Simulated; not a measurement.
# C2H6BClO: results and run times by method

C2H6BClO (SMILES OBCCCl) has 11 atoms, and is taken here as neutral and with spin multiplicity 1. A run at the CCSD(T)/def2-TZVPP level (250 basis functions) needed 1.9 min, on 4 threads of an Arm Neoverse V2.

Neighbour distances include: C–Cl 1.79 Å, B–O 1.35 Å, C–C 1.51 Å, B–C 1.57 Å. Single points, run with an electronic-structure code. Each run used 4 threads of an Arm Neoverse V2.

| Method | Basis | Energy (hartree) | Correlation energy (hartree) | HOMO–LUMO gap (eV) | Dipole (D) | Wall time | Notes |
| --- | --- | --- | --- | --- | --- | --- | --- |
| PBE-D4 | def2-TZVPP (250 functions) | −639.82013 | – | 5.70 | 2.08 | 2.0 s | also forces |
| r²SCAN-D4 | def2-TZVPP (250 functions) | −640.10342 | – | 6.38 | 2.19 | 3.7 s | also forces |
| B3LYP-D4 | def2-TZVPP (250 functions) | −640.27528 | – | 7.66 | 2.15 | 3.6 s | also forces |
| PBE0-D4 | def2-TZVPP (250 functions) | −639.87786 | – | 8.14 | – | 2.2 s |  |
| ωB97X-V | def2-TZVPP (250 functions) | −640.11700 | – | 12.82 | – | 6.0 s |  |
| B2PLYP | def2-TZVPP (250 functions) | −639.95739 | – | – | – | 4.2 s | 9 frozen orbitals |
| MP2 | def2-QZVPP (478 functions) | −639.38312 | −0.94347 | – | – | 17 s | 9 frozen orbitals |
| CCSD(T) | def2-TZVPP (250 functions) | −639.37796 | −0.95956 | – | – | 1.9 min | 9 frozen orbitals |

On like hardware and at like settings, r²SCAN-D4/def2-TZVPP took about 1.9 times as long as PBE-D4/def2-TZVPP, and B3LYP-D4/def2-TZVPP about 1.8 times. No ratio to PBE-D4/def2-TZVPP is drawn for the other higher levels, since the runs differ in settings.

The CCSD(T)/def2-TZVPP run was launched with `dft run in.yaml --threads 4 --pin off --events-out ev --progress --plain --max-ram 10444MiB`.

Times are wall-clock times, each measured once on a shared host, where other jobs can slow it. The times of the program are those of a development build of December 2026. Unless noted, its times include a search for a lower state from other starts. Results belong to these settings; their convergence is not shown here.
